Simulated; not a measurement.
# How long does PBE0 take for AlH4OCl?

AlH4OCl has 7 atoms, and is taken here as neutral and with spin multiplicity 1. A geometry optimisation at the PBE0-D4/def2-SVP level (70 basis functions) needed 21 s, on 1 thread of an Arm Neoverse V1. Every run below took under a minute.

Neighbour distances at the start: Al–Cl 2.21 Å, Al–H 1.58 Å, O–H 0.97 to 0.99 Å. No bond of normal length joins AlH2Cl and H2O, which come within 2.57 Å. Geometry optimisation, run with an electronic-structure code. Settings: def2-SVP (70 functions). PBE0-D4 took 21 s on 1 thread of an Arm Neoverse V1. Result: energy −779.71395 hartree, dipole 4.54 D.

Neighbour distances at the start: Al–Cl 2.20 Å, Al–H 1.58 Å, O–H 0.97 to 0.99 Å. No bond of normal length joins AlH2Cl and H2O, which come within 2.57 Å. Geometry optimisation, computed with an electronic-structure code. Settings: 6-31G* (61 functions). r²SCAN-D4 took 34 s on 1 thread of an Arm Neoverse V1. Result: energy −780.20079 hartree, dipole 4.74 D.

The PBE0-D4/def2-SVP run was launched with `dft run input.yaml --threads 1 --pin off --max-ram 2048MiB --backend cpu --events-out ev --progress --plain --runs-dir out`.

Each time is the wall time of a single run on a shared host, where other jobs can slow it. The program was a development build of December 2026, and later builds may differ in speed. Unless noted, its times include a search for a lower state from other starts. Results belong to these settings; their convergence is not shown here.
